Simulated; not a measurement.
# How long does r²SCAN take for C3HNNa?

C3HNNa (SMILES [C]1[C]2[CH]3[N][Na]123) has 6 atoms, and is taken here as neutral and with spin multiplicity 2. A run at the r²SCAN-D4/def2-SVP level (76 basis functions) finished in 2.8 s, on 2 threads of an Arm Neoverse V1. Every run below took under ten seconds.

Neighbour distances include: Na–N 2.23 Å, Na–C 2.29 to 2.59 Å, C–N 1.23 Å, C–C 1.21 to 1.44 Å. Single points, run with an electronic-structure code. Settings: unrestricted. Each one ran with 2 threads of an Arm Neoverse V1.

| Method | Basis | Energy (hartree) | Wall time | Notes |
| --- | --- | --- | --- | --- |
| r²SCAN-D4 | def2-SVP (76 functions) | −331.49913 | 2.8 s | no search from other starts |
| HF | STO-3G (30 functions) | −326.24576 | 0.24 s |  |

No cost ratio is given, since the runs differ in settings. ⟨S²⟩ of the unrestricted determinant reaches 1.10, against 0.75 for a pure spin state.

The r²SCAN-D4/def2-SVP run was launched with `dft run input.yaml --threads 2 --pin off --max-ram 4350MiB --events-out events.jsonl --progress --plain --runs-dir runs`.

Times are wall-clock times, each measured once on a host shared with other jobs, which makes it rough. The program was a development build of December 2026, and later builds may differ in speed. Unless noted, its times include a search for a lower state from other starts. The results hold for the settings shown, and need not be converged.
